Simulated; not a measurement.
How long does CCSD(T) take for C2H9AlGeO?

C2H9AlGeO has 14 atoms, and is taken here as neutral and with spin multiplicity 1. A run at the CCSD(T)/def2-TZVPP level finished in 5.8 s, on one NVIDIA H100 GPU and 2 threads of an AMD EPYC 7R13 (Zen 3). Every run below took under five minutes.

Neighbour distances include: Ge–O 1.76 Å, Al–O 1.71 Å, Al–C 1.95 to 1.96 Å, Ge–H 1.54 to 1.55 Å. Single points, computed with an electronic-structure code. Settings: def2-TZVPP.

Method     Energy (hartree)  Dipole (D)  Wall time  Hardware                                            Notes
LDA        −2470.89469       0.54        0.97 s     8 threads, Intel Xeon 6975P-C (Granite Rapids)      also forces
PBE-D4     −2475.79239       0.52        1.5 s      8 threads, Intel Xeon 6975P-C (Granite Rapids)      also forces
B97M-V     −2475.98305       0.54        3.7 s      8 threads, Intel Xeon 6975P-C (Granite Rapids)      also forces
r²SCAN-D4  −2476.32299       0.52        2.5 s      8 threads, Intel Xeon 6975P-C (Granite Rapids)      also forces
B3LYP-D4   −2476.54154       0.51        2.3 s      8 threads, Intel Xeon 6975P-C (Granite Rapids)      also forces
PBE0-D4    −2475.88877       0.53        2.5 s      8 threads, Intel Xeon 6975P-C (Granite Rapids)      also forces
ωB97M-V    −2476.22966       0.51        5.2 s      8 threads, Intel Xeon 6975P-C (Granite Rapids)      also forces
B2PLYP     −2475.83214       –           3.2 s      8 threads, Intel Xeon 6975P-C (Granite Rapids)
MP2        −2474.22529       –           2.5 s      8 threads, Intel Xeon 6975P-C (Granite Rapids)
CCSD(T)    −2474.17117       –           5.8 s      1 × NVIDIA H100 + 2 threads, AMD EPYC 7R13 (Zen 3)
CCSD(T)    −2474.30618       –           64 s       8 threads, Intel Xeon 6975P-C (Granite Rapids)

With matching settings and hardware, r²SCAN-D4 took about 1.7 times as long as PBE-D4, and ωB97M-V about 3.5 times. No ratio to PBE-D4 is drawn for some of the others, since the runs differ in hardware or settings.

The CCSD(T) (CPU) run was launched with:
    dft run input.yaml --threads 8 --pin off --max-ram 18432MiB --backend cpu --events-out ev --progress --plain --runs-dir out

Times are wall-clock times, each measured once on a shared host, where other jobs can slow it. Other jobs may have used the GPU too. The times of the program are those of a development build of December 2026. Unless noted, its times include a search for a lower state from other starts. Results belong to these settings; their convergence is not shown here.
